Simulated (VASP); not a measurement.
Si24H8O2: results and run times by method

The system is a slab of composition Si24H8O2. A run at the r²SCAN level (34 atoms, 3×3×1 k mesh) took 83 min in VASP, with 1 MPI rank on an AMD EPYC (Zen 5).

Cell: 34 atoms, edges of 7.681, 7.681 and 24.055 Å, angles of 90°, 90° and 60°. Single point with forces and stress, computed with VASP 6.6.1. Settings: plane waves to 520 eV with PAW (H, O, Si); a 4×4×1 k mesh; no spin polarisation. PBE took 81 min with 1 MPI rank on a virtual AMD Turin. Result: gap 1.27 eV, largest force 0.277 eV/Å.

A busy host probably lengthened the run of PBE.

Another structure of this composition: 34 atoms, edges of 7.681, 7.681 and 25.055 Å, angles of 90°, 90° and 60°. Single point with forces, stress and fields on a grid, computed with VASP 6.6.1. Settings: plane waves to 520 eV with PAW (H, O, Si); a 3×3×1 k mesh; no spin polarisation. r²SCAN took 83 min with 1 MPI rank on an AMD EPYC (Zen 5). Result: gap 1.48 eV, largest force 0.329 eV/Å.

The time of r²SCAN includes a first step with PBE, which took 20 min.

Each step of the r²SCAN run was launched with:
    mpirun -np 1 vasp_std > vasp.out

Each time is the wall time of a single run on a host shared with other jobs, which makes it rough. Gaps lie between the cell's highest filled and lowest empty level on the k mesh. Results belong to these settings; their convergence is not shown here.
